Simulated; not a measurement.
CH2FLiSi at 2 levels of theory: results, times and hardware

CH2FLiSi has 6 atoms, and is taken here as neutral and with spin multiplicity 1. A run at the r²SCAN-D4/def2-SVP level (65 basis functions) finished in 3.3 s, on 1 thread of an Intel Xeon at 2.5 GHz (Skylake/Cascade Lake). Every run below took under ten seconds.

Neighbour distances include: Si–C 1.76 Å, Li–Si 2.57 Å, Li–F 1.56 Å, Li–C 2.26 Å. Single points, computed with an electronic-structure code. Each run used 1 thread of an Intel Xeon at 2.5 GHz (Skylake/Cascade Lake).

Method     Basis                    Energy (hartree)  Wall time  Notes
r²SCAN-D4  def2-SVP (65 functions)  −435.82771        3.3 s      no search from other starts
HF         STO-3G (26 functions)    −429.48772        1.6 s

No cost ratio is given, since the runs differ in settings.

The r²SCAN-D4/def2-SVP run was launched with:
    dft run input.yaml --threads 1 --pin off --max-ram 2610MiB --events-out events.jsonl --progress --plain --runs-dir runs

Each time is the wall time of a single run on a host shared with other jobs, which makes it rough. The program was a development build of December 2026, and later builds may differ in speed. Unless noted, its times include a search for a lower state from other starts. Results belong to these settings; their convergence is not shown here.
